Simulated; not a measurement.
# What r²SCAN and CCSD(T) cost for CH2AlGaO

CH2AlGaO has 6 atoms, and is taken here as neutral and with spin multiplicity 1. A run at the CCSD(T)/def2-TZVP level (159 basis functions) finished in 33 s, on 2 threads of an Arm Neoverse V1. Every run below took under a minute.

Neighbour distances include: Ga–O 1.92 Å, Al–O 1.83 Å, Al–C 2.05 Å, C–O 1.51 Å. Single points, run with an electronic-structure code. Each one ran with 2 threads of an Arm Neoverse V1.

| Method | Basis | Energy (hartree) | Wall time | Notes |
| --- | --- | --- | --- | --- |
| r²SCAN-D4 | def2-SVP (88 functions) | −2281.29683 | 1.6 s | no search from other starts |
| HF | STO-3G (39 functions) | −2252.21898 | 0.68 s |  |

No ratio is drawn from the two times, since the runs differ in settings.

Another geometry was used too. Neighbour distances include: Ga–O 1.91 Å, Al–O 1.91 Å, Al–C 2.06 Å, C–O 1.49 Å. Single point, run with an electronic-structure code. Settings: def2-TZVP (159 functions). CCSD(T) (16 frozen orbitals) took 33 s on 2 threads of an Arm Neoverse V1. Result: energy −2279.81654 hartree, correlation energy −0.71298 hartree.

The CCSD(T)/def2-TZVP run was launched with `dft run input.yaml --threads 2 --pin off --max-ram 4350MiB --events-out events.jsonl --progress --plain --runs-dir runs`.

Each time is the wall time of a single run on a host shared with other jobs, which makes it rough. The times of the program are those of a development build of December 2026. Unless noted, its times include a search for a lower state from other starts. Results belong to these settings; their convergence is not shown here.
